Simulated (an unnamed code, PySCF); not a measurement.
# How long does CCSD(T) take for C6H7BN2?

C6H7BN2 (SMILES C=CC#CB(C#N)NC) has 16 atoms, and is taken here as neutral and with spin multiplicity 1. A run at the CCSD(T)/def2-SVP level (161 basis functions) needed 68 s in the unnamed code, on 4 threads of an Arm Neoverse V1.

Neighbour distances include: C–N 1.16 to 1.45 Å, C–C 1.22 to 1.42 Å, B–N 1.40 Å, B–C 1.53 to 1.56 Å. Single points, run with the unnamed code. Each run used 4 threads of an Arm Neoverse V1.

| Method | Basis | Energy (hartree) | Correlation energy (hartree) | Wall time | Notes |
| --- | --- | --- | --- | --- | --- |
| MP2 | def2-TZVPP (377 functions) | −366.41501 | −1.42379 | 13 s | 9 frozen orbitals |
| CCSD(T) | def2-SVP (161 functions) | −365.86397 | −1.28199 | 68 s | 9 frozen orbitals |

No cost ratio is given, since the runs differ in settings.

Another geometry was used too. Neighbour distances include: C–N 1.16 to 1.44 Å, C–C 1.22 to 1.42 Å, B–N 1.39 Å, B–C 1.52 to 1.56 Å. NMR calculation, run with PySCF 2.14.0 (with in-house routines). Settings: pcSseg-1 (188 functions); density fitting; B97-2. Result: mean C shielding 78.4 ppm, mean H shielding 26.84 ppm, HOMO–LUMO gap 4.95 eV.

Another geometry was used too. Neighbour distances include: C–N 1.15 to 1.44 Å, C–C 1.21 to 1.41 Å, B–N 1.38 Å, B–C 1.51 to 1.53 Å. Single point, run with the unnamed code. Settings: def2-SVP (161 functions); no search from other starts. r²SCAN-D4 took 2.1 s on 4 threads of an Arm Neoverse V1. Result: energy −366.68122 hartree.

The CCSD(T)/def2-SVP run was launched with `dft run input.yaml --threads 4 --pin off --max-ram 7830MiB --events-out events.jsonl --progress --plain --runs-dir runs`.

Each time is the wall time of a single run on a host shared with other jobs, which makes it rough. The unnamed code was a development build of December 2026, and later builds may differ in speed. Unless noted, its times include a search for a lower state from other starts. Results belong to these settings; their convergence is not shown here.
